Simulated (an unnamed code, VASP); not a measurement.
The cost of calculations on LiO

The system is a crystal of composition LiO. A relaxation of cell and atoms at the B3LYP level (2 atoms, 5×5×6 k mesh) needed 25 s in the unnamed code, on one NVIDIA H100 GPU and 2 threads of an AMD EPYC 7R13 (Zen 3).

Starting cell: 2 atoms, space group P4/mmm, edges of 2.672, 2.672 and 2.132 Å, angles of 90°, 7.61 Å³ per atom. Relaxations of cell and atoms, computed with the unnamed code. Settings: no spin polarisation.

Method   Basis        k mesh    Relaxed volume (Å³/atom)  Gap (eV)  Wall time  Hardware                                                 Notes
PBE      PAW, 420 eV  10×10×12  7.43                      none      18 s       2 threads, Intel Xeon at 2.5 GHz (Skylake/Cascade Lake)  also fields on a grid
r²SCAN   PAW, 500 eV  10×10×12  7.15                      none      13 s       2 threads, Arm Neoverse V1
HF       PAW, 420 eV  5×5×6     7.00                      –         19 s       1 × NVIDIA H100 + 2 threads, AMD EPYC 7R13 (Zen 3)
B3LYP    PAW, 420 eV  5×5×6     7.25                      –         25 s       1 × NVIDIA H100 + 2 threads, AMD EPYC 7R13 (Zen 3)       also fields on a grid
HSE06    PAW, 420 eV  5×5×6     7.03                      –         24 s       2 threads, Arm Neoverse V2
PBEsol0  PAW, 420 eV  5×5×6     6.83                      –         46 s       1 × NVIDIA H100 + 2 threads, AMD EPYC 7R13 (Zen 3)

No ratio to PBE is drawn for the higher levels, since the runs differ in hardware and settings.

The cell is the same as at the start above. Single points with forces and stress, run with VASP 6.6.1. Settings: no spin polarisation.

Method  Basis                   k mesh         Gap (eV)  Pressure (GPa)  Hardware                           Notes
PBE     PAW (Li_sv, O), 520 eV  8×8×10         none      –               1 MPI rank, AMD EPYC 7R13 (Zen 3)  also fields on a grid
r²SCAN  PAW (Li_sv, O), 520 eV  7×7×8 shifted  none      –               1 MPI rank, AMD EPYC 9R14 (Zen 4)  also fields on a grid
PBE0    PAW (Li_sv, O), 650 eV  8×8×8          none      −8.2            1 MPI rank, Intel Xeon

Each step of the PBE0 run was launched with:
    mpirun -np 1 vasp_std > vasp.out

Each time is the wall time of a single run on a shared host, where other jobs can slow it. Other jobs may have used the GPU too. The unnamed code was a development build of December 2026, and later builds may differ in speed. Results belong to these settings; their convergence is not shown here.
